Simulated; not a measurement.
# How long does r²SCAN take for Sc6RhTe2?

The system is a crystal of composition Sc6RhTe2. A relaxation of cell and atoms at the r²SCAN level (9 atoms, 5×5×8 k mesh) finished in 65 s, on 4 threads of an Intel Xeon Platinum 8488C (Sapphire Rapids). Every run below took under ten minutes.

Starting cell: 9 atoms, space group P-62m, edges of 7.718, 7.718 and 3.838 Å, angles of 90°, 90° and 120°, 22.00 Å³ per atom. Relaxations of cell and atoms, computed with an electronic-structure code. Settings: no spin polarisation.

| Method | Basis | k mesh | Relaxed volume (Å³/atom) | Gap (eV) | Wall time | Hardware |
| --- | --- | --- | --- | --- | --- | --- |
| PBE | PAW, 420 eV | 6×6×10 | 22.22 | none | 9.3 min | 1 thread, Intel Xeon at 2.5 GHz (Skylake/Cascade Lake) |
| r²SCAN | PAW (an earlier set), 500 eV | 5×5×8 | 22.11 | none | 65 s | 4 threads, Intel Xeon Platinum 8488C (Sapphire Rapids) |

No cost ratio is given, since the runs differ in hardware and settings.

The r²SCAN run was launched with `dft run input.yaml --threads 4 --pin off --max-ram 10240MiB --backend cpu --events-out ev --progress --plain --runs-dir out`.

Each time is the wall time of a single run on a host shared with other jobs, which makes it rough. The program was a development build of December 2026, and later builds may differ in speed. The results hold for the settings shown, and need not be converged.
